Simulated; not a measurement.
# What PBE and CCSD(T) cost for CGe4

CGe4 has 5 atoms, and is taken here as neutral and with spin multiplicity 3, which need not be its ground state. A run at the CCSD(T)/def2-SVP level (142 basis functions) finished in 1.7 min, on 4 threads of an Arm Neoverse V2, building on an earlier run. Every run below took under five minutes.

Neighbour distances: Ge–Ge 2.59 to 2.86 Å, Ge–C 1.90 to 2.36 Å. Single points, run with an electronic-structure code. Settings: unrestricted; no search from other starts. Each run used 4 threads of an Arm Neoverse V2.

| Method | Basis | Energy (hartree) | Correlation energy (hartree) | Wall time | Notes |
| --- | --- | --- | --- | --- | --- |
| PBE-D4 | def2-TZVP (223 functions) | −8344.82911 | – | 6.0 s | started from an earlier run |
| r²SCAN-D4 | def2-TZVP (223 functions) | −8346.04647 | – | 16 s | started from an earlier run |
| HF | STO-3G (77 functions) | −8244.25548 | – | 1.5 s |  |
| B3LYP-D4 | def2-TZVP (223 functions) | −8346.29187 | – | 11 s | started from an earlier run |
| HSE06-D4 | def2-TZVP (223 functions) | −8345.02089 | – | 12 s | started from an earlier run |
| PBE0-D4 | def2-TZVP (223 functions) | −8345.01892 | – | 12 s | started from an earlier run |
| MP2 | def2-TZVP (223 functions) | −8340.37207 | −1.08568 | 13 s | 37 frozen orbitals; started from an earlier run |
| CCSD(T) | def2-SVP (142 functions) | −8339.18448 | −1.00307 | 1.7 min | 37 frozen orbitals; started from an earlier run |

No ratio to PBE-D4/def2-TZVP is drawn for the higher levels, because of different settings or a start from an earlier run.

The CCSD(T)/def2-SVP run was launched with `dft run in.yaml --threads 4 --pin off --events-out ev --progress --plain --max-ram 4787MiB`.

Times are wall-clock times, each measured once on a host shared with other jobs, which makes it rough. The program was a development build of December 2026, and later builds may differ in speed. The results hold for the settings shown, and need not be converged.
